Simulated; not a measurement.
# Timings for In4N4: PBE, MP2 and more

In4N4 has 8 atoms, and is taken here with a charge of +1 and with spin multiplicity 2. A run at the MP2/def2-TZVP level (324 basis functions) took 54 s, on 6 threads of an Intel Xeon at 2.5 GHz, building on an earlier run. Every run below took under five minutes.

Neighbour distances: In–In 3.07 to 3.08 Å, In–N 2.06 to 2.30 Å. Single points, computed with an electronic-structure code. Settings: unrestricted; no search from other starts. Each one ran with 6 threads of an Intel Xeon at 2.5 GHz.
- PBE-D4 (def2-TZVP, 324 functions; core potential; started from an earlier run; also forces): 31 s; energy −978.98933 hartree
- r²SCAN-D4 (def2-TZVP, 324 functions; core potential; started from an earlier run): 95 s; energy −979.36284 hartree
- HF (STO-3G, 128 functions): 23 s; energy −22946.32566 hartree
- PBE0-D4 (def2-TZVP, 324 functions; core potential; started from an earlier run): 4.0 min; energy −978.92249 hartree
- ωB97M-V (def2-TZVP, 324 functions; core potential; started from an earlier run): 2.1 min; energy −978.88135 hartree
- MP2 (def2-TZVP, 324 functions; 20 frozen orbitals; core potential; started from an earlier run): 54 s; energy −976.08192 hartree, correlation energy −1.78367 hartree

No ratio to PBE-D4/def2-TZVP is drawn for the higher levels, since the runs differ in settings. ⟨S²⟩ of the unrestricted determinant reaches 3.12, against 0.75 for a pure spin state.

The MP2/def2-TZVP run was launched with `dft run in.yaml --threads 6 --pin off --events-out ev --progress --plain --max-ram 7833MiB`.

Each time is the wall time of a single run on a shared host, where other jobs can slow it. The program was a development build of December 2026, and later builds may differ in speed. Results belong to these settings; their convergence is not shown here.
